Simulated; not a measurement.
Timings for Mg31TiS32: PBEsol and r²SCAN

The system is a supercell of composition Mg31TiS32 with a charge of +1 per cell. A run at the r²SCAN level (64 atoms, 1×1×1 shifted k mesh) took 14 s, on one NVIDIA GB300 GPU and 8 threads of an Arm Neoverse V2. Every run below took under a minute.

Cell: 64 atoms, edges of 11.303 Å, angles of 90°, 22.56 Å³ per atom. Single point with forces, populations and analysis of states, run with an electronic-structure code. Settings: plane waves to 500 eV with PAW; a 1×1×1 shifted k mesh; spin-polarised; symmetry off. r²SCAN took 14 s on one NVIDIA GB300 GPU and 8 threads of an Arm Neoverse V2. Result: gap 0.67 eV, largest force 0.237 eV/Å, net moment 1.00 μB.

Starting cell: 64 atoms, edges of 11.303 Å, angles of 90°, 22.56 Å³ per atom. Its atoms' positions may differ from those above. Relaxation of the atoms, run with an electronic-structure code. Further output: populations. Settings: plane waves to 420 eV with PAW; a 1×1×1 shifted k mesh; spin-polarised; symmetry off. PBEsol took 20 s on one NVIDIA GB300 GPU and 8 threads of an Arm Neoverse V2. Result: gap 0.02 eV, net moment 1.00 μB.

The r²SCAN run was launched with:
    dft run in.yaml --threads 8 --pin off --max-ram 118750MiB --runs-dir r --events-out ev --progress --plain --backend cuda --devices 0,

Each time is the wall time of a single run on a host shared with other jobs, which makes it rough. Other jobs may have used the GPU too. The times of the program are those of a development build of December 2026. With spin, its times can include a search for a lower state. Gaps lie between the cell's highest filled and lowest empty level on the k mesh. Results belong to these settings; their convergence is not shown here.
